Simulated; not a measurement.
# What r²SCAN and CCSD(T) cost for C4H6OSeSi

C4H6OSeSi (SMILES Oc1ccc([SiH3])[se]1) has 13 atoms, and is taken here as neutral and with spin multiplicity 1. A run at the CCSD(T)/def2-SVP level (150 basis functions) needed 1.7 min, on 2 threads of an Arm Neoverse V1. Every run below took under five minutes.

Neighbour distances include: C–Se 1.89 Å, Si–C 1.86 Å, C–O 1.34 Å, C–C 1.37 to 1.42 Å. Single points, computed with an electronic-structure code. Each one ran with 2 threads of an Arm Neoverse V1.

| Method | Basis | Energy (hartree) | Correlation energy (hartree) | Wall time | Notes |
| --- | --- | --- | --- | --- | --- |
| MP2 | def2-TZVPP (329 functions) | −2919.93806 | −1.27197 | 29 s | 19 frozen orbitals |
| CCSD(T) | def2-SVP (150 functions) | −2919.12726 | −1.12687 | 1.7 min | 19 frozen orbitals |

No ratio is drawn from the two times, since the runs differ in settings.

Another geometry was used too. Neighbour distances include: C–Se 1.89 Å, Si–C 1.88 Å, C–O 1.35 Å, C–C 1.36 to 1.42 Å. Single point, run with an electronic-structure code. Settings: def2-SVP (150 functions); no search from other starts. r²SCAN-D4 took 5.1 s on 2 threads of an Arm Neoverse V1. Result: energy −2921.56444 hartree, HOMO–LUMO gap 4.14 eV.

The CCSD(T)/def2-SVP run was launched with `dft run input.yaml --threads 2 --pin off --max-ram 5220MiB --events-out events.jsonl --progress --plain --runs-dir runs`.

Each time is the wall time of a single run on a shared host, where other jobs can slow it. The program was a development build of December 2026, and later builds may differ in speed. Unless noted, its times include a search for a lower state from other starts. Results belong to these settings; their convergence is not shown here.
